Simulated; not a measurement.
# How long does CCSD(T) take for Si2NH8?

Si2NH8 has 11 atoms, and is taken here as neutral and with spin multiplicity 2. A run at the CCSD(T)/def2-TZVPP level (227 basis functions) finished in 11 min, on 4 threads of an Intel Xeon at 2.5 GHz.

Neighbour distances: Si–N 1.72 Å, Si–H 1.49 to 1.50 Å, N–H 1.01 Å. No bond of normal length joins SiNH5 and SiH3, which come within 2.82 Å. The geometry need not be a minimum. Single points, run with an electronic-structure code. Settings: unrestricted. Each run used 4 threads of an Intel Xeon at 2.5 GHz.

| Method | Basis | Energy (hartree) | Correlation energy (hartree) | Wall time | Notes |
| --- | --- | --- | --- | --- | --- |
| LDA | def2-TZVPP (227 functions) | −635.67828 | – | 2.6 s |  |
| PBE-D4 | def2-TZVPP (227 functions) | −638.15655 | – | 4.2 s |  |
| B97M-V | def2-TZVPP (227 functions) | −638.37827 | – | 12 s |  |
| r²SCAN-D4 | def2-TZVPP (227 functions) | −638.45078 | – | 7.0 s |  |
| HF | STO-3G (31 functions) | −629.51534 | – | 0.50 s |  |
| B3LYP-D4 | def2-TZVPP (227 functions) | −638.60482 | – | 7.5 s |  |
| PBE0-D4 | def2-TZVPP (227 functions) | −638.22526 | – | 7.0 s |  |
| ωB97M-V | def2-TZVPP (227 functions) | −638.44409 | – | 15 s |  |
| PBE-QIDH | def2-TZVPP (227 functions) | −638.04300 | – | 9.5 s | 11 frozen orbitals |
| MP2 | def2-QZVPP (437 functions) | −637.51323 | −0.50665 | 37 s | 11 frozen orbitals |
| RPA@PBE | def2-TZVPP (227 functions) | −637.83631 | −0.89723 | 10 s | 11 frozen orbitals |
| CCSD(T) | def2-TZVPP (227 functions) | −637.53126 | −0.54616 | 11 min | 11 frozen orbitals |

No ratio to PBE-D4/def2-TZVPP is drawn for the higher levels, because of different settings or searches for a lower state.

The CCSD(T)/def2-TZVPP run was launched with `dft run in.yaml --threads 4 --pin off --events-out ev --progress --plain --max-ram 9574MiB`.

Times are wall-clock times, each measured once on a shared host, where other jobs can slow it. The times of the program are those of a development build of December 2026. Unless noted, its times include a search for a lower state from other starts. Results belong to these settings; their convergence is not shown here.
